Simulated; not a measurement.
# How long does r²SCAN take for SiSbNH2ClF?

SiSbNH2ClF (SMILES F[Si]1[NH2+][Sb]1[Cl]) has 7 atoms, and is taken here with a charge of +1 and with spin multiplicity 2. A run at the r²SCAN-D4/def2-SVP level (100 basis functions) took 5.4 s, on 2 threads of an Intel Xeon Platinum 8259CL (Cascade Lake). Every run below took under ten seconds.

Neighbour distances include: Sb–Cl 2.31 Å, Si–Sb 2.89 Å, Sb–N 2.31 Å, Si–F 1.61 Å. Single points, run with an electronic-structure code. Settings: unrestricted. Hardware for each run: 2 threads of an Intel Xeon Platinum 8259CL (Cascade Lake).

| Method | Basis | Energy (hartree) | Wall time | Notes |
| --- | --- | --- | --- | --- |
| r²SCAN-D4 | def2-SVP (100 functions) | −1145.16107 | 5.4 s | no search from other starts; core potential |
| HF | STO-3G (57 functions) | −7144.40690 | 5.1 s |  |

No cost ratio is given, since the runs differ in settings.

The r²SCAN-D4/def2-SVP run was launched with `dft run input.yaml --threads 2 --pin off --max-ram 4350MiB --events-out events.jsonl --progress --plain --runs-dir runs`.

Each time is the wall time of a single run on a host shared with other jobs, which makes it rough. The program was a development build of December 2026, and later builds may differ in speed. Unless noted, its times include a search for a lower state from other starts. The results hold for the settings shown, and need not be converged.
